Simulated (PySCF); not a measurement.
# C6H9FO2 at 2 levels of theory: results, times and hardware

C6H9FO2 (SMILES C=CC(C)(CF)OC=O) has 18 atoms, and is taken here as neutral and with spin multiplicity 1. An NMR calculation at the PBE0/pcSseg-1 level (198 basis functions) needed 29 s in PySCF, on 1 thread of an AMD EPYC 7B13 (Zen 3). Every run below took under a minute.

Neighbour distances: C–F 1.37 Å, C–O 1.20 to 1.45 Å, C–C 1.32 to 1.54 Å, C–H 1.08 to 1.11 Å. NMR calculations, run with PySCF 2.14.0 (with in-house routines). Settings: density fitting.

| Method | Basis | Mean C shielding (ppm) | Mean H shielding (ppm) | HOMO–LUMO gap (eV) | Wall time | Hardware | Notes |
| --- | --- | --- | --- | --- | --- | --- | --- |
| B97-2 | pcSseg-0 (99 functions) | 84.9 | 28.33 | 7.40 | 22 s | 1 thread, Arm Neoverse V1 | continuum solvent, water |
| PBE0 | pcSseg-1 (198 functions) | 81.3 | 27.07 | 7.62 | 29 s | 1 thread, AMD EPYC 7B13 (Zen 3) | also field gradients |

No ratio is drawn from the two times, since the runs differ in hardware and settings.

Times are wall-clock times, each measured once on a shared host, where other jobs can slow it. The results hold for the settings shown, and need not be converged.
